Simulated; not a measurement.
# How long does CCSD(T) take for C4H9NO2?

C4H9NO2 (SMILES O=CNCCCO) has 16 atoms, and is taken here as neutral and with spin multiplicity 1. A run at the CCSD(T)/def2-SVP level (143 basis functions) took 33 s, on 4 threads of an Arm Neoverse V2. Every run below took under a minute.

Neighbour distances include: C–O 1.21 to 1.41 Å, C–N 1.35 to 1.44 Å, C–C 1.52 Å, O–H 0.96 Å. Single points, run with an electronic-structure code. Hardware for each run: 4 threads of an Arm Neoverse V2.
- MP2 (def2-TZVPP, 343 functions; 7 frozen orbitals): 8.4 s; energy −362.39353 hartree, correlation energy −1.35562 hartree
- CCSD(T) (def2-SVP, 143 functions; 7 frozen orbitals): 33 s; energy −361.80103 hartree, correlation energy −1.18104 hartree

No ratio is drawn from the two times, since the runs differ in settings.

Another geometry was used too. Neighbour distances include: C–O 1.21 to 1.42 Å, C–N 1.34 to 1.45 Å, C–C 1.53 Å, O–H 0.96 Å. Single point, run with an electronic-structure code. Settings: def2-SVP (143 functions); no search from other starts. r²SCAN-D4 took 1.7 s on 4 threads of an Arm Neoverse V2. Result: energy −362.57635 hartree.

The CCSD(T)/def2-SVP run was launched with `dft run input.yaml --threads 4 --pin off --max-ram 7830MiB --events-out events.jsonl --progress --plain --runs-dir runs`.

Each time is the wall time of a single run on a shared host, where other jobs can slow it. The times of the program are those of a development build of December 2026. Unless noted, its times include a search for a lower state from other starts. The results hold for the settings shown, and need not be converged.
